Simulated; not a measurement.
# Timings for CH3BiF2: PBE, CCSD(T) and more

CH3BiF2 has 7 atoms, and is taken here with a charge of +1 and with spin multiplicity 2. A run at the CCSD(T)/def2-SVP level (83 basis functions) finished in 1.8 min, on 1 thread of an Arm Neoverse V2.

Neighbour distances: Bi–F 2.01 Å, C–Bi 2.22 Å, C–H 1.09 Å. Single points, computed with an electronic-structure code. Settings: def2-SVP (83 functions); unrestricted; core potential. Hardware for each run: 1 thread of an Arm Neoverse V2.

| Method | Energy (hartree) | Correlation energy (hartree) | Wall time | Notes |
| --- | --- | --- | --- | --- |
| BLYP | −453.65300 | – | 9.9 s |  |
| PBE | −453.50199 | – | 11 s |  |
| r²SCAN | −453.70301 | – | 21 s |  |
| HF | −451.52202 | – | 4.2 s |  |
| B3LYP | −453.77812 | – | 12 s |  |
| HSE06 | −453.45281 | – | 13 s |  |
| ωB97M-V | −453.54738 | – | 2.0 min |  |
| PBE-QIDH | −453.02921 | – | 20 s | 7 frozen orbitals |
| MP2 | −452.14129 | −0.61927 | 4.2 s | 7 frozen orbitals |
| RPA@PBE | −452.43725 | −0.99605 | 19 s | 7 frozen orbitals |
| CCSD(T) | −452.18307 | −0.66105 | 1.8 min | 7 frozen orbitals |

No ratio to PBE is drawn for the higher levels, because of different settings or searches for a lower state. MP2 gives 94 % of the correlation energy of CCSD(T).

The CCSD(T) run was launched with `dft run molecule.yaml --threads 1 --pin off --max-ram 2610MiB --events-out events.jsonl --progress --plain --runs-dir runs`.

Times are wall-clock times, each measured once on a host shared with other jobs, which makes it rough. The times of the program are those of a development build of December 2026. Unless noted, its times include a search for a lower state from other starts. Results belong to these settings; their convergence is not shown here.
